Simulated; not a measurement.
# AlSnSi2H6 at 2 levels of theory: results, times and hardware

AlSnSi2H6 has 10 atoms, and is taken here with a charge of +1 and with spin multiplicity 1. A run at the r²SCAN-D4/def2-SVP level (110 basis functions) finished in 1.6 s, on 2 threads of an Intel Xeon 6975P-C (Granite Rapids).

Neighbour distances include: Sn–Si 2.73 Å, Al–Sn 2.98 Å, Si–Si 2.45 Å, Al–Si 2.50 Å. Single points, computed with an electronic-structure code. Each one ran with 2 threads of an Intel Xeon 6975P-C (Granite Rapids).
- r²SCAN-D4 (def2-SVP, 110 functions; no search from other starts; core potential): 1.6 s; energy −1038.73854 hartree, HOMO–LUMO gap 1.38 eV
- HF (STO-3G, 60 functions): 0.69 s; energy −6776.74774 hartree

No ratio is drawn from the two times, since the runs differ in settings.

The r²SCAN-D4/def2-SVP run was launched with `dft run input.yaml --threads 2 --pin off --max-ram 4350MiB --events-out events.jsonl --progress --plain --runs-dir runs`.

Times are wall-clock times, each measured once on a shared host, where other jobs can slow it. The program was a development build of December 2026, and later builds may differ in speed. Unless noted, its times include a search for a lower state from other starts. The results hold for the settings shown, and need not be converged.
